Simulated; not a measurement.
# What PBE and PBE0 cost for CH2BSi

CH2BSi has 5 atoms, and is taken here as neutral and with spin multiplicity 2. A geometry optimisation at the PBE0-D4/def2-TZVP level (111 basis functions) needed 71 s, on 2 threads of an Arm Neoverse V1. Every run below took under five minutes.

Neighbour distances at the start: Si–C 1.82 Å, B–C 1.39 Å, C–H 1.17 Å, B–H 1.20 Å. Geometry optimisation, run with an electronic-structure code. Settings: def2-TZVP (111 functions); unrestricted. PBE0-D4 took 71 s on 2 threads of an Arm Neoverse V1. Result: energy −353.37208 hartree, dipole 0.40 D.

Neighbour distances at the start: Si–C 1.69 Å, B–C 1.36 Å, C–H 1.06 Å, B–H 1.17 Å. Geometry optimisation, run with an electronic-structure code. Settings: def2-SVP (56 functions); unrestricted. PBE-D4 took 7.5 s on 2 threads of an AMD EPYC 7B13 (Zen 3). Result: energy −353.12780 hartree, dipole 2.10 D.

The PBE0-D4/def2-TZVP run was launched with `dft run in.yaml --threads 2 --pin off --events-out ev --progress --plain --max-ram 4352MiB`.

Times are wall-clock times, each measured once on a host shared with other jobs, which makes it rough. The times of the program are those of a development build of December 2026. Unless noted, its times include a search for a lower state from other starts. Results belong to these settings; their convergence is not shown here.
